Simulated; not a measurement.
# GdYH4 at 3 levels of theory: results, times and hardware

The system is a crystal of composition GdYH4. A relaxation of cell and atoms at the r²SCAN level (6 atoms, 8×8×6 k mesh) needed 32 s, on 8 threads of an Arm Neoverse V1. Every run below took under a minute.

Starting cell: 6 atoms, space group P4/mmm, edges of 3.719, 3.719 and 5.265 Å, angles of 90°, 12.14 Å³ per atom. Relaxations of cell and atoms, computed with an electronic-structure code. Further output: populations. Settings: an 8×8×6 k mesh; spin-polarised.

| Method | Basis | Relaxed volume (Å³/atom) | Gap (eV) | Net moment (μB) | Wall time | Hardware |
| --- | --- | --- | --- | --- | --- | --- |
| PBE | PAW, 420 eV | 12.09 | none | 7.06 | 9.7 s | 8 threads, Arm Neoverse V2 |
| PBEsol | PAW, 420 eV | 11.67 | none | 7.06 | 13 s | 8 threads, Arm Neoverse V2 |
| r²SCAN | PAW, 500 eV | 12.02 | none | 7.35 | 32 s | 8 threads, Arm Neoverse V1 |

No ratio to PBE is drawn for r²SCAN, since the runs differ in hardware and settings.

The r²SCAN run was launched with `dft run input.yaml --threads 8 --pin off --max-ram 14336MiB --backend cpu --events-out ev --progress --plain --runs-dir out`.

Each time is the wall time of a single run on a shared host, where other jobs can slow it. The times of the program are those of a development build of December 2026. Some runs may not have reached the lowest state. The results hold for the settings shown, and need not be converged.
